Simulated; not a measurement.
# How long does r²SCAN take for Nb2Pd?

The system is a crystal of composition Nb2Pd. A relaxation of cell and atoms at the r²SCAN level (3 atoms, 16×16×16 k mesh) needed 6.5 min, on 1 thread of a virtual AMD Turin (Zen 5).

Starting cell: 3 atoms, space group Fmmm, edges of 6.881, 6.786 and 2.812 Å, angles of 80°, 76.2° and 23.7°, 17.00 Å³ per atom. Relaxations of cell and atoms, computed with an electronic-structure code. Settings: a 16×16×16 k mesh; no spin polarisation.

| Method | Basis | Relaxed volume (Å³/atom) | Gap (eV) | Wall time | Hardware |
| --- | --- | --- | --- | --- | --- |
| PBE | PAW, 420 eV | 17.02 | none | 5.8 min | 1 thread, Intel Xeon Platinum 8259CL (Cascade Lake) |
| r²SCAN | PAW, 500 eV | 16.78 | none | 6.5 min | 1 thread, virtual AMD Turin (Zen 5) |

No ratio is drawn from the two times, since the runs differ in hardware and settings.

The r²SCAN run was launched with `dft run input.yaml --threads 1 --pin off --max-ram 3072MiB --backend cpu --events-out ev --progress --plain --runs-dir out`.

Each time is the wall time of a single run on a host shared with other jobs, which makes it rough. The program was a development build of December 2026, and later builds may differ in speed. Results belong to these settings; their convergence is not shown here.
